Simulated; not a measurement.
Timings for Sb2O4: PBE, RPA@PBE and more

Sb2O4 has 6 atoms, and is taken here with a charge of −1 and with spin multiplicity 2. A run at the RPA@PBE/def2-TZVPD level (272 basis functions) needed 16 s, on 4 threads of an AMD EPYC 7B13 (Zen 3), building on an earlier run. Every run below took under a minute.

Neighbour distances: Sb–Sb 3.15 Å, Sb–O 1.90 to 2.13 Å, O–O 1.53 Å. Single points, computed with an electronic-structure code. Settings: def2-TZVPD (272 functions); unrestricted; no search from other starts; core potential; started from an earlier run. Each one ran with 4 threads of an AMD EPYC 7B13 (Zen 3).

Method      Energy (hartree)  Correlation energy (hartree)  Wall time  Notes
PBE-D4      −781.27159        –                             6.0 s      also forces
r²SCAN-D4   −781.59584        –                             11 s
PBE0-D4     −781.22738        –                             13 s
r²SCANh-D4  −781.53397        –                             18 s
ωB97M-V     −781.37735        –                             32 s
B2PLYP      −780.94944        –                             18 s       12 frozen orbitals
MP2         −779.64847        −1.64689                      20 s       12 frozen orbitals
RPA@PBE     −780.29524        −2.42398                      16 s       12 frozen orbitals

No ratio to PBE-D4 is drawn for the higher levels, since the runs differ in settings. ⟨S²⟩ of the unrestricted determinant reaches 1.01, against 0.75 for a pure spin state.

The RPA@PBE run was launched with:
    dft run in.yaml --threads 4 --pin off --events-out ev --progress --plain --max-ram 4787MiB

Each time is the wall time of a single run on a host shared with other jobs, which makes it rough. The times of the program are those of a development build of December 2026. The results hold for the settings shown, and need not be converged.
